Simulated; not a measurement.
# What LDA and CCSD(T) cost for CH4BFO

CH4BFO (SMILES BOCF) has 8 atoms, and is taken here as neutral and with spin multiplicity 1. A run at the CCSD(T)/def2-TZVPP level (180 basis functions) took 48 s, on 2 threads of an Arm Neoverse V1. Every run below took under a minute.

Neighbour distances include: C–F 1.36 Å, C–O 1.39 Å, B–O 1.35 Å, C–H 1.09 to 1.10 Å. Single points, run with an electronic-structure code. Hardware for each run: 2 threads of an Arm Neoverse V1.

| Method | Basis | Energy (hartree) | Correlation energy (hartree) | HOMO–LUMO gap (eV) | Dipole (D) | Wall time | Notes |
| --- | --- | --- | --- | --- | --- | --- | --- |
| LDA | def2-TZVPP (180 functions) | −238.70848 | – | 5.53 | – | 1.0 s |  |
| BLYP-D4 | def2-TZVPP (180 functions) | −240.50470 | – | 5.81 | – | 1.7 s |  |
| B97M-V | def2-TZVPP (180 functions) | −240.49753 | – | 6.48 | – | 7.5 s |  |
| r²SCAN-D4 | def2-TZVPP (180 functions) | −240.42694 | – | 6.49 | 1.65 | 4.0 s | also forces |
| CAM-B3LYP-D4 | def2-TZVPP (180 functions) | −240.47056 | – | 10.85 | – | 2.5 s |  |
| HSE06-D4 | def2-TZVPP (180 functions) | −240.27734 | – | 7.51 | – | 2.4 s |  |
| PBE0-D4 | def2-TZVPP (180 functions) | −240.28919 | – | 8.30 | – | 2.1 s |  |
| B2PLYP | def2-TZVPP (180 functions) | −240.38608 | – | – | – | 3.6 s | 4 frozen orbitals |
| MP2 | def2-QZVPP (348 functions) | −240.13764 | −0.81500 | – | – | 14 s | 4 frozen orbitals |
| RPA@PBE | def2-TZVPP (180 functions) | −240.47049 | −1.20600 | – | – | 3.8 s | 4 frozen orbitals |
| CCSD(T) | def2-TZVPP (180 functions) | −240.11671 | −0.80535 | – | – | 48 s | 4 frozen orbitals |

At the same numerical settings on the same kind of machine, B2PLYP/def2-TZVPP took about 3.6 times as long as LDA/def2-TZVPP, RPA@PBE/def2-TZVPP about 3.8 times and CCSD(T)/def2-TZVPP about 48 times. No ratio to LDA/def2-TZVPP is drawn for r²SCAN-D4/def2-TZVPP or MP2/def2-QZVPP, since the runs differ in settings.

The CCSD(T)/def2-TZVPP run was launched with `dft run in.yaml --threads 2 --pin off --events-out ev --progress --plain --max-ram 4352MiB`.

Times are wall-clock times, each measured once on a shared host, where other jobs can slow it. The times of the program are those of a development build of December 2026. Unless noted, its times include a search for a lower state from other starts. The results hold for the settings shown, and need not be converged.
